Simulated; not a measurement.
How long does CCSD(T) take for HSe2?

HSe2 has 3 atoms, and is taken here as neutral and with spin multiplicity 2. A run at the CCSD(T)/def2-TZVPP level (110 basis functions) needed 7.0 s, on one NVIDIA H100 GPU and 2 threads of an AMD EPYC 7R13 (Zen 3). Every run below took under five minutes.

Neighbour distances: Se–Se 2.74 Å, Se–H 1.47 Å. Single points, computed with an electronic-structure code.

Method   Basis                       Energy (hartree)  Correlation energy (hartree)  Wall time  Hardware                                            Notes
HF       def2-QZVPP (208 functions)  −4800.34468       –                             2.4 min    1 thread, Arm Neoverse V2                           unrestricted
CCSD(T)  def2-TZVPP (110 functions)  −4800.57756       −0.34158                      7.0 s      1 × NVIDIA H100 + 2 threads, AMD EPYC 7R13 (Zen 3)  28 frozen orbitals; restricted open-shell

No cost ratio is given, since the runs differ in hardware and settings. ⟨S²⟩ of the unrestricted determinant reaches 1.21, against 0.75 for a pure spin state.

Neighbour distances at the start: Se–Se 2.21 Å, Se–H 1.47 Å. Geometry optimisation, run with an electronic-structure code. Settings: def2-TZVP (102 functions); unrestricted. PBE0 took 37 s on 1 thread of an Intel Xeon Platinum 8488C (Sapphire Rapids). Result: energy −4803.13774 hartree, dipole 1.38 D.

The CCSD(T)/def2-TZVPP run was launched with:
    dft run in.yaml --threads 2 --pin off --events-out ev --progress --plain --max-ram 15360MiB --backend cuda --devices 0, --max-vram 18GiB

Times are wall-clock times, each measured once on a host shared with other jobs, which makes it rough. Other jobs may have used the GPU too. The times of the program are those of a development build of December 2026. Unless noted, its times include a search for a lower state from other starts. The results hold for the settings shown, and need not be converged.
